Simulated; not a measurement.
# Timings for CH7AlSn: LDA, CCSD(T) and more

CH7AlSn (SMILES [CH3][AlH][SnH3]) has 10 atoms, and is taken here as neutral and with spin multiplicity 1. A run at the CCSD(T)/def2-TZVPP level (221 basis functions) took 2.3 min, on 2 threads of an Arm Neoverse V2. Every run below took under five minutes.

Neighbour distances include: Al–Sn 2.66 Å, Al–C 1.95 Å, Sn–H 1.71 Å, Al–H 1.59 Å. Single points, run with an electronic-structure code. Settings: core potential. Each one ran with 2 threads of an Arm Neoverse V2.

| Method | Basis | Energy (hartree) | Correlation energy (hartree) | HOMO–LUMO gap (eV) | Dipole (D) | Wall time | Notes |
| --- | --- | --- | --- | --- | --- | --- | --- |
| LDA | def2-TZVPP (221 functions) | −497.22437 | – | 3.47 | – | 1.6 s |  |
| BLYP-D4 | def2-TZVPP (221 functions) | −498.97264 | – | 3.55 | – | 2.7 s |  |
| B97M-V | def2-TZVPP (221 functions) | −498.99971 | – | 3.93 | – | 14 s |  |
| r²SCAN-D4 | def2-TZVPP (221 functions) | −499.07336 | – | 4.04 | 1.63 | 7.0 s | also forces |
| HSE06-D4 | def2-TZVPP (221 functions) | −498.87736 | – | 4.56 | – | 3.9 s |  |
| LC-ωPBE | def2-TZVPP (221 functions) | −498.98110 | – | 9.78 | – | 3.4 s |  |
| PBE0-D4 | def2-TZVPP (221 functions) | −498.88893 | – | 5.31 | – | 3.6 s |  |
| B2PLYP | def2-TZVPP (221 functions) | −498.67341 | – | – | – | 7.0 s | 10 frozen orbitals |
| MP2 | def2-QZVPP (419 functions) | −498.05723 | −0.83021 | – | – | 24 s | 10 frozen orbitals |
| RPA@PBE | def2-TZVPP (221 functions) | −498.17207 | −1.00065 | – | – | 7.0 s | 10 frozen orbitals |
| CCSD(T) | def2-TZVPP (221 functions) | −497.87509 | −0.65874 | – | – | 2.3 min | 10 frozen orbitals |

At the same numerical settings on the same kind of machine, B2PLYP/def2-TZVPP took about 4.4 times as long as LDA/def2-TZVPP, RPA@PBE/def2-TZVPP about 4.4 times and CCSD(T)/def2-TZVPP about 87 times. No ratio to LDA/def2-TZVPP is drawn for r²SCAN-D4/def2-TZVPP or MP2/def2-QZVPP, since the runs differ in settings.

The CCSD(T)/def2-TZVPP run was launched with `dft run in.yaml --threads 2 --pin off --events-out ev --progress --plain --max-ram 4352MiB`.

Times are wall-clock times, each measured once on a host shared with other jobs, which makes it rough. The program was a development build of December 2026, and later builds may differ in speed. Unless noted, its times include a search for a lower state from other starts. The results hold for the settings shown, and need not be converged.
